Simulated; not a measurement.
The cost of calculations on B8Bi

B8Bi has 9 atoms, and is taken here with a charge of −1 and with spin multiplicity 1. A run at the CCSD(T)/def2-SVPD level (192 basis functions) finished in 1.8 min, on 4 threads of an AMD EPYC 7R43 (Zen 3), building on an earlier run.

Neighbour distances: B–Bi 2.38 to 2.88 Å, B–B 1.57 to 2.01 Å. Single points, run with an electronic-structure code. Settings: no search from other starts; core potential; started from an earlier run. Hardware for each run: 4 threads of an AMD EPYC 7R43 (Zen 3).

Method      Basis                       Energy (hartree)  Correlation energy (hartree)  HOMO–LUMO gap (eV)  Wall time  Notes
PBE-D4      def2-TZVPD (352 functions)  −413.07255        –                             0.93                9.0 s      also forces
r²SCAN-D4   def2-TZVPD (352 functions)  −413.30266        –                             1.09                13 s
PBE0-D4     def2-TZVPD (352 functions)  −413.06001        –                             2.28                13 s
r²SCAN0-D4  def2-TZVPD (352 functions)  −413.21898        –                             2.37                17 s
r²SCANh-D4  def2-TZVPD (352 functions)  −413.26854        –                             1.60                17 s
PBE-QIDH    def2-TZVPD (352 functions)  −412.78120        –                             –                   24 s       12 frozen orbitals
MP2         def2-TZVPD (352 functions)  −412.06479        −1.29585                      –                   33 s       12 frozen orbitals
CCSD(T)     def2-SVPD (192 functions)   −411.49991        −0.93967                      –                   1.8 min    12 frozen orbitals

No ratio to PBE-D4/def2-TZVPD is drawn for the higher levels, since the runs differ in settings.

The CCSD(T)/def2-SVPD run was launched with:
    dft run in.yaml --threads 4 --pin off --events-out ev --progress --plain --max-ram 4787MiB

Times are wall-clock times, each measured once on a host shared with other jobs, which makes it rough. The times of the program are those of a development build of December 2026. The results hold for the settings shown, and need not be converged.
